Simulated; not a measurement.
# Timings for VSi: PBE, CCSD(T) and more

VSi has 2 atoms, and is taken here with a charge of +1 and with spin multiplicity 1. A run at the CCSD(T)/def2-SVP level (49 basis functions) finished in 41 s, on 1 thread of an AMD EPYC 7R13 (Zen 3). Every run below took under five minutes.

Neighbour distances: V–Si 2.23 Å. Single points, computed with an electronic-structure code. Settings: def2-SVP (49 functions); unrestricted. Hardware for each run: 1 thread of an AMD EPYC 7R13 (Zen 3).

| Method | Energy (hartree) | Correlation energy (hartree) | Wall time | Notes |
| --- | --- | --- | --- | --- |
| BLYP | −1232.90452 | – | 47 s |  |
| PBE | −1232.48569 | – | 33 s |  |
| r²SCAN | −1232.80688 | – | 84 s | also forces |
| HF | −1231.28947 | – | 9.0 s |  |
| B3LYP | −1232.88919 | – | 43 s |  |
| PBE0 | −1232.52596 | – | 40 s | also forces |
| ωB97M-V | −1232.77001 | – | 2.9 min | also forces |
| B2PLYP | −1232.45747 | – | 57 s | 14 frozen orbitals |
| RPA@PBE | −1231.49896 | −0.35609 | 40 s | 14 frozen orbitals |
| CCSD(T) | −1231.41952 | −0.13005 | 41 s | 14 frozen orbitals; also forces |

No ratio to PBE is drawn for the higher levels, because of different settings or searches for a lower state. ⟨S²⟩ of the unrestricted determinant reaches 2.78, against 0.00 for a pure spin state. The T1 diagnostic reaches 0.091, so coupled cluster is less dependable here than usual.

The CCSD(T) run was launched with `dft run in.yaml --threads 1 --pin off --events-out ev --progress --plain --max-ram 2816MiB --backend cpu`.

Each time is the wall time of a single run on a shared host, where other jobs can slow it. The times of the program are those of a development build of December 2026. Unless noted, its times include a search for a lower state from other starts. The results hold for the settings shown, and need not be converged.
